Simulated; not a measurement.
The cost of calculations on BSi2H7O2

BSi2H7O2 (SMILES BO[SiH](O)[SiH3]) has 12 atoms, and is taken here as neutral and with spin multiplicity 1. A run at the CCSD(T)/def2-TZVPP level (275 basis functions) needed 2.5 min, on 4 threads of an Arm Neoverse V2. Every run below took under five minutes.

Neighbour distances include: Si–Si 2.34 Å, Si–O 1.64 to 1.66 Å, B–O 1.35 Å, Si–H 1.49 Å. Single points, computed with an electronic-structure code. Each run used 4 threads of an Arm Neoverse V2.

Method     Basis                       Energy (hartree)  Correlation energy (hartree)  HOMO–LUMO gap (eV)  Dipole (D)  Wall time  Notes
PBE-D4     def2-TZVPP (275 functions)  −758.19454        –                             5.05                1.28        2.3 s      also forces
r²SCAN-D4  def2-TZVPP (275 functions)  −758.55998        –                             5.75                1.22        4.1 s      also forces
PBE0-D4    def2-TZVPP (275 functions)  −758.26393        –                             7.36                –           2.6 s
ωB97M-V    def2-TZVPP (275 functions)  −758.59306        –                             11.35               1.18        11 s       also forces
ωB97X-V    def2-TZVPP (275 functions)  −758.55856        –                             11.85               –           7.5 s
B2PLYP     def2-TZVPP (275 functions)  −758.33969        –                             –                   –           4.9 s      13 frozen orbitals
MP2        def2-QZVPP (521 functions)  −757.49623        −0.88596                      –                   –           19 s       13 frozen orbitals
CCSD(T)    def2-TZVPP (275 functions)  −757.48637        −0.90349                      –                   –           2.5 min    13 frozen orbitals

With matching settings and hardware, r²SCAN-D4/def2-TZVPP took about 1.8 times as long as PBE-D4/def2-TZVPP, and ωB97M-V/def2-TZVPP about 4.6 times. No ratio to PBE-D4/def2-TZVPP is drawn for the other higher levels, since the runs differ in settings.

The CCSD(T)/def2-TZVPP run was launched with:
    dft run in.yaml --threads 4 --pin off --events-out ev --progress --plain --max-ram 10444MiB

Each time is the wall time of a single run on a shared host, where other jobs can slow it. The times of the program are those of a development build of December 2026. Unless noted, its times include a search for a lower state from other starts. The results hold for the settings shown, and need not be converged.
